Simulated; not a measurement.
# How long does PBE0 take for AlGeNH5F?

AlGeNH5F (SMILES [NH2][Al]([F])[GeH3]) has 9 atoms, and is taken here as neutral and with spin multiplicity 3, which need not be its ground state. A run at the PBE0/def2-TZVPD level (219 basis functions) took 50 s, on 2 threads of an Arm Neoverse V1. Every run below took under a minute.

Neighbour distances include: Al–Ge 2.47 Å, Al–F 1.69 Å, Al–N 1.78 Å, Ge–H 1.56 Å. Single point, run with an electronic-structure code. Settings: def2-TZVPD (219 functions); unrestricted. PBE0 took 50 s on 2 threads of an Arm Neoverse V1. Result: energy −2476.51065 hartree.

Another geometry was used too. Neighbour distances include: Al–Ge 2.41 Å, Al–F 1.65 Å, Al–N 1.77 Å, Ge–H 1.51 Å. Single point, run with an electronic-structure code. Settings: def2-SVP (103 functions); unrestricted; no search from other starts. r²SCAN-D4 took 5.4 s on 2 threads of an Arm Neoverse V1. Result: energy −2476.39550 hartree.

The PBE0/def2-TZVPD run was launched with `dft run input.yaml --threads 2 --pin off --max-ram 4350MiB --events-out events.jsonl --progress --plain --runs-dir runs`.

Each time is the wall time of a single run on a shared host, where other jobs can slow it. The times of the program are those of a development build of December 2026. Unless noted, its times include a search for a lower state from other starts. The results hold for the settings shown, and need not be converged.
